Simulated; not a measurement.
# The cost of calculations on B5C2

The system is a crystal of composition B5C2. A run at the r²SCAN level (14 atoms, 6×6×6 k mesh) took 18 s, on 1 thread of an Intel Xeon 6975P-C (Granite Rapids).

Cell: 14 atoms, space group C2/m, edges of 4.942, 4.942 and 4.755 Å, angles of 111.4°, 111.4° and 67.9°, 6.90 Å³ per atom. Single points, run with an electronic-structure code. Settings: a 6×6×6 k mesh; no spin polarisation. Hardware for each run: 1 thread of an Intel Xeon 6975P-C (Granite Rapids).

| Method | Basis | Gap (eV) | Pressure (GPa) | Largest force (eV/Å) | Wall time | Notes |
| --- | --- | --- | --- | --- | --- | --- |
| PBE | PAW, 420 eV | 2.53 | – | – | 8.3 s | started from an earlier run; also analysis of states |
| r²SCAN | PAW, 500 eV | 2.78 | −2.0 | 0.175 | 18 s | also forces and stress |

No ratio is drawn from the two times, since the runs differ in settings.

The r²SCAN run was launched with `dft run input.yaml --threads 1 --pin off --max-ram 2560MiB --backend cpu --events-out ev --progress --plain --runs-dir out`.

Each time is the wall time of a single run on a shared host, where other jobs can slow it. The program was a development build of December 2026, and later builds may differ in speed. Gaps are read on the k mesh, which can miss the band edges. The results hold for the settings shown, and need not be converged.
